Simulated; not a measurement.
# CH8GeO at 12 levels of theory: results, times and hardware

CH8GeO has 11 atoms, and is taken here as neutral and with spin multiplicity 1. A run at the CCSD(T)/def2-TZVPP level (222 basis functions) finished in 70 s, on 4 threads of an Arm Neoverse V2. Every run below took under five minutes.

Neighbour distances: C–O 1.41 Å, Ge–H 1.53 to 1.54 Å, O–H 0.96 Å, C–H 1.09 to 1.10 Å. No bond of normal length joins GeH4 and CH4O, which come within 2.84 Å. The geometry need not be a minimum. Single points, run with an electronic-structure code. Each one ran with 4 threads of an Arm Neoverse V2.

| Method | Basis | Energy (hartree) | Correlation energy (hartree) | HOMO–LUMO gap (eV) | Wall time | Notes |
| --- | --- | --- | --- | --- | --- | --- |
| BLYP-D4 | def2-TZVPP (222 functions) | −2195.17825 | – | – | 1.2 s |  |
| PBE-D4 | def2-TZVPP (222 functions) | −2194.69775 | – | – | 1.1 s |  |
| B97M-V | def2-TZVPP (222 functions) | −2194.75344 | – | – | 5.0 s |  |
| r²SCAN-D4 | def2-TZVPP (222 functions) | −2195.08498 | – | – | 2.4 s |  |
| HF | STO-3G (36 functions) | −2167.62057 | – | – | 0.10 s |  |
| B3LYP-D4 | def2-TZVPP (222 functions) | −2195.23030 | – | – | 1.4 s |  |
| PBE0-D4 | def2-TZVPP (222 functions) | −2194.76562 | – | 8.74 | 1.6 s |  |
| ωB97M-V | def2-TZVPP (222 functions) | −2194.97357 | – | – | 4.7 s |  |
| B2PLYP | def2-TZVPP (222 functions) | −2194.69683 | – | – | 2.8 s | 11 frozen orbitals |
| MP2 | def2-QZVPP (443 functions) | −2193.82778 | −1.00533 | – | 13 s | 11 frozen orbitals |
| RPA@PBE | def2-TZVPP (222 functions) | −2193.90384 | −1.18090 | – | 2.9 s | 11 frozen orbitals |
| CCSD(T) | def2-TZVPP (222 functions) | −2193.54566 | −0.77155 | – | 70 s | 11 frozen orbitals |

At the same numerical settings on the same kind of machine, B2PLYP/def2-TZVPP took about 2.4 times as long as PBE-D4/def2-TZVPP, RPA@PBE/def2-TZVPP about 2.5 times and CCSD(T)/def2-TZVPP about 61 times. No ratio to PBE-D4/def2-TZVPP is drawn for MP2/def2-QZVPP, since the runs differ in settings.

The CCSD(T)/def2-TZVPP run was launched with `dft run in.yaml --threads 4 --pin off --events-out ev --progress --plain --max-ram 9574MiB`.

Each time is the wall time of a single run on a shared host, where other jobs can slow it. The program was a development build of December 2026, and later builds may differ in speed. Unless noted, its times include a search for a lower state from other starts. The results hold for the settings shown, and need not be converged.
